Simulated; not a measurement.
# How long does r²SCAN0 take for CH6GaNO2?

CH6GaNO2 (SMILES C[O][Ga]([NH2])[OH]) has 11 atoms, and is taken here as neutral and with spin multiplicity 3, which need not be its ground state. A run at the r²SCAN0-D3(BJ)-ATM/aug-pcseg-2 level (381 basis functions) took 3.1 min, on 4 threads of an Arm Neoverse V1. Every run below took under five minutes.

Neighbour distances include: Ga–O 1.77 to 1.78 Å, Ga–N 1.81 Å, C–O 1.41 Å, O–H 0.96 Å. Single point with forces, run with an electronic-structure code. Settings: def2-mTZVPP (157 functions); unrestricted. PBE-D3(BJ) took 24 s on 4 threads of an Arm Neoverse V1. Result: energy −2171.18187 hartree, dipole 1.78 D.

Another geometry was used too. Neighbour distances include: Ga–O 1.86 to 1.87 Å, Ga–N 1.90 Å, C–O 1.48 Å, O–H 1.01 Å. The geometry need not be a minimum. Single point with forces, run with an electronic-structure code. Settings: aug-pcseg-2 (381 functions); restricted open-shell. r²SCAN0-D3(BJ)-ATM took 3.1 min on 4 threads of an Arm Neoverse V1. Result: energy −2171.58138 hartree, dipole 3.57 D.

The r²SCAN0-D3(BJ)-ATM/aug-pcseg-2 run was launched with `dft run in.yaml --threads 4 --pin off --events-out ev --progress --plain --max-ram 10444MiB`.

Each time is the wall time of a single run on a host shared with other jobs, which makes it rough. The program was a development build of December 2026, and later builds may differ in speed. Unless noted, its times include a search for a lower state from other starts. Results belong to these settings; their convergence is not shown here.
